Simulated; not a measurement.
What r²SCAN and CCSD(T) cost for Si2SbH7O

Si2SbH7O (SMILES [SiH3][O][SbH][SiH3]) has 11 atoms, and is taken here as neutral and with spin multiplicity 1. A run at the CCSD(T)/def2-SVP level (111 basis functions) needed 21 s, on 2 threads of an Intel Xeon Platinum 8259CL (Cascade Lake). Every run below took under a minute.

Neighbour distances include: Si–Sb 2.61 Å, Sb–O 2.00 Å, Si–O 1.66 Å, Sb–H 1.73 Å. Single points, computed with an electronic-structure code. Settings: core potential. Each run used 2 threads of an Intel Xeon Platinum 8259CL (Cascade Lake).

Method   Basis                       Energy (hartree)  Correlation energy (hartree)  Wall time  Notes
MP2      def2-TZVPP (263 functions)  −897.00738        −0.84643                      12 s       15 frozen orbitals
CCSD(T)  def2-SVP (111 functions)    −896.42605        −0.58589                      21 s       15 frozen orbitals

No ratio is drawn from the two times, since the runs differ in settings.

Another geometry was used too. Neighbour distances include: Si–Sb 2.56 Å, Sb–O 2.00 Å, Si–O 1.60 Å, Sb–H 1.72 Å. Single point, run with an electronic-structure code. Settings: def2-SVP (111 functions); no search from other starts; core potential. r²SCAN-D4 took 2.1 s on 2 threads of an Intel Xeon Platinum 8259CL (Cascade Lake). Result: energy −898.43717 hartree, HOMO–LUMO gap 4.09 eV.

The CCSD(T)/def2-SVP run was launched with:
    dft run input.yaml --threads 2 --pin off --max-ram 4350MiB --events-out events.jsonl --progress --plain --runs-dir runs

Times are wall-clock times, each measured once on a shared host, where other jobs can slow it. The program was a development build of December 2026, and later builds may differ in speed. Unless noted, its times include a search for a lower state from other starts. Results belong to these settings; their convergence is not shown here.
